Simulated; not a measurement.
# The cost of calculations on C4H6B2S

C4H6B2S (SMILES Bc1cscc1B) has 13 atoms, and is taken here as neutral and with spin multiplicity 1. A run at the CCSD(T)/def2-SVP level (132 basis functions) finished in 16 s, on 2 threads of an Intel Xeon Platinum 8375C (Ice Lake). Every run below took under a minute.

Neighbour distances include: C–S 1.73 Å, C–C 1.39 to 1.47 Å, B–C 1.54 Å, C–H 1.10 Å. Single points, run with an electronic-structure code. Hardware for each run: 2 threads of an Intel Xeon Platinum 8375C (Ice Lake).
- MP2 (def2-TZVPP, 312 functions; 11 frozen orbitals): 11 s; energy −602.90931 hartree, correlation energy −1.00262 hartree
- CCSD(T) (def2-SVP, 132 functions; 11 frozen orbitals): 16 s; energy −602.45316 hartree, correlation energy −0.90938 hartree

No cost ratio is given, since the runs differ in settings.

Another geometry was used too. Neighbour distances include: C–S 1.71 to 1.72 Å, C–C 1.37 to 1.45 Å, B–C 1.54 Å, C–H 1.07 Å. Single point, run with an electronic-structure code. Settings: def2-SVP (132 functions); no search from other starts. r²SCAN-D4 took 2.1 s on 2 threads of an Intel Xeon Platinum 8375C (Ice Lake). Result: energy −603.44871 hartree, HOMO–LUMO gap 4.13 eV.

The CCSD(T)/def2-SVP run was launched with `dft run input.yaml --threads 2 --pin off --max-ram 5220MiB --events-out events.jsonl --progress --plain --runs-dir runs`.

Each time is the wall time of a single run on a host shared with other jobs, which makes it rough. The program was a development build of December 2026, and later builds may differ in speed. Unless noted, its times include a search for a lower state from other starts. Results belong to these settings; their convergence is not shown here.
